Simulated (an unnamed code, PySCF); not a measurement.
# C3H7NO3Si at 4 levels of theory: results, times and hardware

C3H7NO3Si (SMILES NC(=O)C(=O)CO[SiH3]) has 15 atoms, and is taken here as neutral and with spin multiplicity 1. A run at the CCSD(T)/def2-SVP level (151 basis functions) took 51 s in the unnamed code, on 4 threads of an Arm Neoverse V1.

Neighbour distances include: Si–O 1.67 Å, C–O 1.20 to 1.38 Å, C–N 1.34 Å, C–C 1.51 to 1.54 Å. Single points, run with the unnamed code. Each one ran with 4 threads of an Arm Neoverse V1.
- MP2 (def2-TZVPP, 357 functions; 12 frozen orbitals): 12 s; energy −687.36428 hartree, correlation energy −1.49645 hartree
- CCSD(T) (def2-SVP, 151 functions; 12 frozen orbitals): 51 s; energy −686.57917 hartree, correlation energy −1.28938 hartree

No cost ratio is given, since the runs differ in settings.

Another geometry was used too. Neighbour distances include: Si–O 1.62 Å, C–O 1.20 to 1.38 Å, C–N 1.34 Å, C–C 1.50 to 1.54 Å. NMR calculation with field gradients and fields on a grid, computed with PySCF 2.14.0 (with in-house routines). Settings: pcSseg-1 (178 functions); density fitting; PBE0. Result: mean C shielding 41.3 ppm, mean H shielding 26.47 ppm, HOMO–LUMO gap 5.36 eV.

Neighbour distances include: Si–O 1.62 Å, C–O 1.20 to 1.38 Å, C–N 1.34 Å, C–C 1.50 to 1.54 Å. Single point, run with the unnamed code. Settings: def2-SVP (151 functions); no search from other starts. r²SCAN-D4 took 2.1 s on 4 threads of an Arm Neoverse V1. Result: energy −687.84813 hartree.

The CCSD(T)/def2-SVP run was launched with `dft run input.yaml --threads 4 --pin off --max-ram 7830MiB --events-out events.jsonl --progress --plain --runs-dir runs`.

Times are wall-clock times, each measured once on a host shared with other jobs, which makes it rough. The unnamed code was a development build of December 2026, and later builds may differ in speed. Unless noted, its times include a search for a lower state from other starts. Results belong to these settings; their convergence is not shown here.
